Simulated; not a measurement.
# What PBE and r²SCAN cost for VP2

The system is a crystal of composition VP2. A run at the r²SCAN level (3 atoms, 12×12×8 k mesh) needed 25 s, on 2 threads of an Arm Neoverse V1. Every run below took under a minute.

Cell: 3 atoms, space group P-3m1, edges of 3.002, 3.002 and 5.215 Å, angles of 90°, 90° and 120°, 13.57 Å³ per atom. Single points with forces and stress, computed with an electronic-structure code. Settings: a 12×12×8 k mesh. Hardware for each run: 2 threads of an Arm Neoverse V1.
- PBE (plane waves to 420 eV with PAW; no spin polarisation): 2.4 s; no gap, pressure 0.0 GPa, largest force 0.000 eV/Å
- r²SCAN (plane waves to 500 eV with PAW; spin-polarised; also populations and fields on a grid): 25 s; no gap, pressure −1.0 GPa, largest force 0.246 eV/Å

No cost ratio is given, since the runs differ in settings.

The r²SCAN run was launched with `dft run input.yaml --threads 2 --pin off --max-ram 2662MiB --backend cpu --events-out ev --progress --plain --runs-dir out`.

Times are wall-clock times, each measured once on a shared host, where other jobs can slow it. The times of the program are those of a development build of December 2026. With spin, its times can include a search for a lower state. Some runs may not have reached the lowest state. The results hold for the settings shown, and need not be converged.
